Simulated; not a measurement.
# What BLYP and CCSD(T) cost for SnH3Se3F

SnH3Se3F (SMILES [F][Sn]([SeH])([SeH])[SeH]) has 8 atoms, and is taken here as neutral and with spin multiplicity 1. A run at the CCSD(T)/def2-SVP level (151 basis functions) finished in 41 s, on 4 threads of an Intel Xeon Platinum 8375C (Ice Lake).

Neighbour distances: Sn–Se 2.51 Å, Sn–F 1.92 Å, Se–H 1.47 Å. Single points, run with an electronic-structure code. Settings: core potential. Hardware for each run: 4 threads of an Intel Xeon Platinum 8375C (Ice Lake).

| Method | Basis | Energy (hartree) | Correlation energy (hartree) | HOMO–LUMO gap (eV) | Dipole (D) | Wall time | Notes |
| --- | --- | --- | --- | --- | --- | --- | --- |
| BLYP-D4 | def2-TZVPP (267 functions) | −7520.85768 | – | 2.98 | – | 3.0 s |  |
| revPBE-D4 | def2-TZVPP (267 functions) | −7520.22810 | – | 3.13 | – | 3.3 s |  |
| B97M-V | def2-TZVPP (267 functions) | −7519.44121 | – | 3.75 | – | 14 s |  |
| r²SCAN-D4 | def2-TZVPP (267 functions) | −7520.80580 | – | 3.51 | 1.54 | 6.5 s | also forces |
| HSE06-D4 | def2-TZVPP (267 functions) | −7519.86463 | – | 4.28 | – | 8.0 s |  |
| PBE0-D4 | def2-TZVPP (267 functions) | −7519.86120 | – | 5.03 | – | 6.0 s |  |
| ωB97X-V | def2-TZVPP (267 functions) | −7520.07465 | – | 9.27 | – | 15 s |  |
| PBE-QIDH | def2-TZVPP (267 functions) | −7518.69284 | – | – | – | 11 s | 32 frozen orbitals |
| MP2 | def2-TZVPP (267 functions) | −7515.63769 | −1.38733 | – | – | 8.0 s | 32 frozen orbitals |
| RPA@PBE | def2-TZVPP (267 functions) | −7516.20526 | −2.04973 | – | – | 8.5 s | 32 frozen orbitals |
| CCSD(T) | def2-SVP (151 functions) | −7514.26216 | −1.04882 | – | – | 41 s | 32 frozen orbitals |

On like hardware and at like settings, PBE-QIDH/def2-TZVPP took about 3.6 times as long as BLYP-D4/def2-TZVPP, MP2/def2-TZVPP about 2.7 times and RPA@PBE/def2-TZVPP about 2.9 times. No ratio to BLYP-D4/def2-TZVPP is drawn for r²SCAN-D4/def2-TZVPP or CCSD(T)/def2-SVP, since the runs differ in settings.

The CCSD(T)/def2-SVP run was launched with `dft run in.yaml --threads 4 --pin off --events-out ev --progress --plain --max-ram 11315MiB`.

Times are wall-clock times, each measured once on a shared host, where other jobs can slow it. The times of the program are those of a development build of December 2026. Unless noted, its times include a search for a lower state from other starts. Results belong to these settings; their convergence is not shown here.
